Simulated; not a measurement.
# Timings for CH5AlBN: PBE, CCSD(T) and more

CH5AlBN has 9 atoms, and is taken here as neutral and with spin multiplicity 1. A run at the CCSD(T)/def2-TZVPP level (205 basis functions) took 17 s, on 2 threads of an AMD EPYC 9R45 (Zen 5). Every run below took under a minute.

Neighbour distances include: Al–N 1.77 Å, Al–C 1.94 Å, Al–B 2.56 Å, B–C 1.35 Å. Single points, run with an electronic-structure code. Settings: def2-TZVPP (205 functions). Hardware for each run: 2 threads of an AMD EPYC 9R45 (Zen 5).

| Method | Energy (hartree) | Correlation energy (hartree) | HOMO–LUMO gap (eV) | Wall time | Notes |
| --- | --- | --- | --- | --- | --- |
| PBE-D4 | −362.88805 | – | – | 0.85 s |  |
| r²SCAN-D4 | −363.09083 | – | – | 1.6 s |  |
| B3LYP-D4 | −363.23471 | – | – | 1.0 s |  |
| PBE0-D4 | −362.92512 | – | 5.96 | 1.1 s |  |
| ωB97M-V | −363.11807 | – | – | 3.2 s |  |
| CCSD(T) | −362.48852 | −0.60954 | – | 17 s | 8 frozen orbitals |

At the same numerical settings on the same kind of machine, ωB97M-V took about 2.0 times as long as r²SCAN-D4, and CCSD(T) about 10 times.

The CCSD(T) run was launched with `dft run in.yaml --threads 2 --pin off --events-out ev --progress --plain --max-ram 4352MiB`.

Times are wall-clock times, each measured once on a shared host, where other jobs can slow it. The times of the program are those of a development build of December 2026. Unless noted, its times include a search for a lower state from other starts. Results belong to these settings; their convergence is not shown here.
